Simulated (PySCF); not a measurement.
# How long does PBE0 take for C3H2F4O2S?

C3H2F4O2S (SMILES O=S(=O)(C=CF)C(F)(F)F) has 12 atoms, and is taken here as neutral and with spin multiplicity 1. An NMR calculation at the PBE0/pcSseg-1 level (187 basis functions) needed 26 s in PySCF, on 1 thread of an Arm Neoverse V1. Every run below took under a minute.

Neighbour distances include: S–O 1.42 Å, C–S 1.79 to 1.90 Å, C–F 1.32 to 1.33 Å, C–C 1.32 Å. NMR calculations, computed with PySCF 2.14.0 (with in-house routines). Settings: density fitting. Each one ran with 1 thread of an Arm Neoverse V1.

| Method | Basis | Mean C shielding (ppm) | Mean H shielding (ppm) | HOMO–LUMO gap (eV) | Wall time | Notes |
| --- | --- | --- | --- | --- | --- | --- |
| BLYP | cc-pVDZ (154 functions) | 57.4 | 25.51 | 4.83 | 31 s |  |
| PBE0 | pcSseg-1 (187 functions) | 45.5 | 25.00 | 7.40 | 26 s | also field gradients |
| WP04 | pcSseg-1 (187 functions) | 31.4 | 25.39 | 6.37 | 26 s | also field gradients |

No ratio to BLYP/cc-pVDZ is drawn for PBE0/pcSseg-1 or WP04/pcSseg-1, since the runs differ in settings.

Times are wall-clock times, each measured once on a shared host, where other jobs can slow it. Results belong to these settings; their convergence is not shown here.
